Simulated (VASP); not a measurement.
# The cost of calculations on Ti2Ga3

The system is a periodic cell of composition Ti2Ga3. A run at the r²SCAN level (10 atoms, 6×6×8 k mesh) needed 3.5 min in VASP, with 8 MPI ranks on an Intel Xeon Platinum 8559C (Emerald Rapids).

Starting cell: 10 atoms, space group P1, edges of 6.260, 6.304 and 3.944 Å, angles of 90.2°, 93.2° and 89.6°, 15.54 Å³ per atom. Relaxation of cell and atoms, computed with VASP 6.6.1. Settings: plane waves to 520 eV with PAW (Ga_d, Ti_sv); a 4×4×6 k mesh; no spin polarisation; symmetry off. PBE took 30 min with 4 MPI ranks on an Intel Xeon Platinum 8488C (Sapphire Rapids). Result: relaxed volume 15.88 Å³/atom, no gap.

Another cell: 10 atoms, space group P4/m, edges of 6.303, 6.303 and 4.002 Å, angles of 90°, 15.90 Å³ per atom. Single point with forces and stress, run with VASP 6.6.1. Settings: plane waves to 520 eV with PAW (Ga_d, Ti_sv); a 6×6×8 k mesh; no spin polarisation. r²SCAN took 3.5 min with 8 MPI ranks on an Intel Xeon Platinum 8559C (Emerald Rapids). Result: no gap, pressure −2.7 GPa, largest force 0.067 eV/Å.

The r²SCAN run was launched with `mpirun -np 8 vasp_std > vasp.out`.

Each time is the wall time of a single run on a shared host, where other jobs can slow it. Results belong to these settings; their convergence is not shown here.
